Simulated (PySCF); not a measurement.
# How long does B3LYP take for C3H9GaSi?

C3H9GaSi (SMILES C1[CH2][GaH][CH2][SiH2]1) has 14 atoms, and is taken here as neutral and with spin multiplicity 1. An NMR calculation at the B3LYP/pcSseg-1 level (161 basis functions) finished in 13 s in PySCF, on 1 thread of an Intel Xeon 6975P-C (Granite Rapids). Every run below took under a minute.

Neighbour distances include: Ga–C 1.99 Å, Si–C 1.88 to 1.90 Å, C–C 1.54 Å, Ga–H 1.57 Å. NMR calculations, run with PySCF 2.14.0 (with in-house routines). Settings: pcSseg-1 (161 functions); density fitting.
- LDA: 15 s on 1 thread of an Intel Xeon 6975P-C (Granite Rapids); mean C shielding 169.6 ppm, mean H shielding 28.42 ppm, HOMO–LUMO gap 3.92 eV
- PBE: 17 s on 1 thread of an Intel Xeon 6975P-C (Granite Rapids); mean C shielding 170.9 ppm, mean H shielding 28.98 ppm, HOMO–LUMO gap 4.03 eV
- B3LYP: 13 s on 1 thread of an Intel Xeon 6975P-C (Granite Rapids); mean C shielding 171.6 ppm, mean H shielding 29.35 ppm, HOMO–LUMO gap 5.49 eV
- PBE0: 17 s on 1 thread of an Arm Neoverse V2; mean C shielding 178.3 ppm, mean H shielding 29.24 ppm, HOMO–LUMO gap 6.00 eV

On like hardware and at like settings, B3LYP took about 0.74 times as long as PBE. A ratio under one can come from fewer iterations or a quieter host. No ratio to PBE is drawn for PBE0, since the runs differ in hardware.

Times are wall-clock times, each measured once on a host shared with other jobs, which makes it rough. Results belong to these settings; their convergence is not shown here.
